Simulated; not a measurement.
# What PBEsol and HSE06 cost for La8TiAl7O24

The system is a supercell of composition La8TiAl7O24 with a charge of −1 per cell. A run at the HSE06 level (40 atoms, 1×1×1 shifted k mesh) finished in 68 s, on one NVIDIA H100 GPU and 2 threads of an AMD EPYC 7R13 (Zen 3).

Cell: 40 atoms, edges of 7.544 Å, angles of 90°, 10.73 Å³ per atom. Single point with forces, populations and analysis of states, run with an electronic-structure code. Settings: plane waves to 420 eV with PAW; a 1×1×1 shifted k mesh; no spin polarisation; symmetry off. HSE06 took 68 s on one NVIDIA H100 GPU and 2 threads of an AMD EPYC 7R13 (Zen 3). Result: gap 0.62 eV, largest force 0.483 eV/Å.

At one k point in this cell, the results of HSE06 may be off.

Starting cell: 40 atoms, edges of 7.544 Å, angles of 90°, 10.73 Å³ per atom. Its atoms' positions may differ from those above. Relaxation of the atoms, computed with an electronic-structure code. Further output: populations. Settings: plane waves to 420 eV with PAW; a 1×1×1 shifted k mesh; spin-polarised; symmetry off. PBEsol took 95 s on one NVIDIA H100 GPU and 2 threads of an AMD EPYC 7R13 (Zen 3). Result: gap 0.21 eV, net moment 2.00 μB.

The HSE06 run was launched with `dft run in.yaml --threads 2 --pin off --max-ram 30400MiB --runs-dir r --events-out ev --progress --plain --backend cuda --devices 0, --max-vram 18GiB`.

Each time is the wall time of a single run on a host shared with other jobs, which makes it rough. Other jobs may have used the GPU too. The program was a development build of December 2026, and later builds may differ in speed. With spin, its times can include a search for a lower state. Gaps lie between the cell's highest filled and lowest empty level on the k mesh. The 1×1×1 mesh is coarse, and a denser one would cost more. Results belong to these settings; their convergence is not shown here.
